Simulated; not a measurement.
# How long does r²SCAN take for InAl7As8?

The system is a periodic cell of composition InAl7As8. A relaxation of cell and atoms at the r²SCAN level (16 atoms, 4×4×4 k mesh) took 2.5 min, on 8 threads of an AMD EPYC 7R43 (Zen 3).

Starting cell: 16 atoms, space group P1, edges of 6.994, 6.994 and 8.076 Å, angles of 90°, 106.8° and 99.6°, 23.28 Å³ per atom. Relaxations of cell and atoms, computed with an electronic-structure code. Settings: a 4×4×4 k mesh; no spin polarisation.
- LDA (plane waves to 420 eV with PAW (an earlier set)): 92 s on 8 threads of an Arm Neoverse V1; relaxed volume 22.86 Å³/atom, gap 1.32 eV
- PBE (plane waves to 420 eV with PAW (an earlier set)): 2.0 min on 8 threads of an Arm Neoverse V1; relaxed volume 24.14 Å³/atom, gap 1.43 eV
- r²SCAN (plane waves to 500 eV with PAW (an earlier set)): 2.5 min on 8 threads of an AMD EPYC 7R43 (Zen 3); relaxed volume 23.47 Å³/atom, gap 1.80 eV

No ratio to PBE is drawn for r²SCAN, since the runs differ in hardware and settings.

The r²SCAN run was launched with `dft run input.yaml --threads 8 --pin off --max-ram 22528MiB --backend cpu --events-out ev --progress --plain --runs-dir out`.

Each time is the wall time of a single run on a host shared with other jobs, which makes it rough. The times of the program are those of a development build of December 2026. Gaps are read on the k mesh, which can miss the band edges. Results belong to these settings; their convergence is not shown here.
